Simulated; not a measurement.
# What LDA and r²SCAN cost for C2H3NO

C2H3NO (SMILES N=C1CO1) has 7 atoms, and is taken here as neutral and with spin multiplicity 3, which need not be its ground state. A run at the r²SCAN+rVV10/pcseg-2 level (162 basis functions) finished in 89 s, on 2 threads of an Intel Xeon Platinum 8259CL (Cascade Lake). Every run below took under five minutes.

Neighbour distances include: C–O 1.33 to 1.48 Å, C–N 1.24 Å, C–C 1.44 Å, N–H 1.02 Å. Single points, run with an electronic-structure code. Settings: unrestricted. Each run used 2 threads of an Intel Xeon Platinum 8259CL (Cascade Lake).
- LDA (def2-mTZVPP, 101 functions): 11 s; energy −206.09527 hartree
- r²SCAN+rVV10 (pcseg-2, 162 functions; also forces): 89 s; energy −207.64884 hartree, dipole 2.76 D

No cost ratio is given, since the runs differ in settings.

The r²SCAN+rVV10/pcseg-2 run was launched with `dft run in.yaml --threads 2 --pin off --events-out ev --progress --plain --max-ram 4352MiB`.

Each time is the wall time of a single run on a host shared with other jobs, which makes it rough. The program was a development build of December 2026, and later builds may differ in speed. Unless noted, its times include a search for a lower state from other starts. The results hold for the settings shown, and need not be converged.
